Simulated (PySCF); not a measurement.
# What KT2 and PBE0 cost for C8H11F3

C8H11F3 (SMILES FC(F)(F)C1CCC=CCC1) has 22 atoms, and is taken here as neutral and with spin multiplicity 1. A run at the PBE0/6-31G* level (176 basis functions) finished in 32 s in PySCF, on 1 thread of an Arm Neoverse N1. Every run below took under five minutes.

Neighbour distances: C–F 1.34 Å, C–C 1.32 to 1.53 Å, C–H 1.08 to 1.10 Å. Single point, run with PySCF 2.14.0 (with in-house routines). Settings: 6-31G* (176 functions); density fitting. PBE0 took 32 s on 1 thread of an Arm Neoverse N1. Result: energy −610.34180 hartree, HOMO–LUMO gap 7.57 eV, dipole 2.14 D.

The geometry is the same as above. NMR calculation, run with PySCF 2.14.0 (with in-house routines). Settings: 6-31G* (176 functions); density fitting. KT2 took 83 s on 1 thread of an Arm Neoverse N1. Result: mean C shielding 127.9 ppm, mean H shielding 29.55 ppm, HOMO–LUMO gap 5.36 eV.

Times are wall-clock times, each measured once on a shared host, where other jobs can slow it. The results hold for the settings shown, and need not be converged.
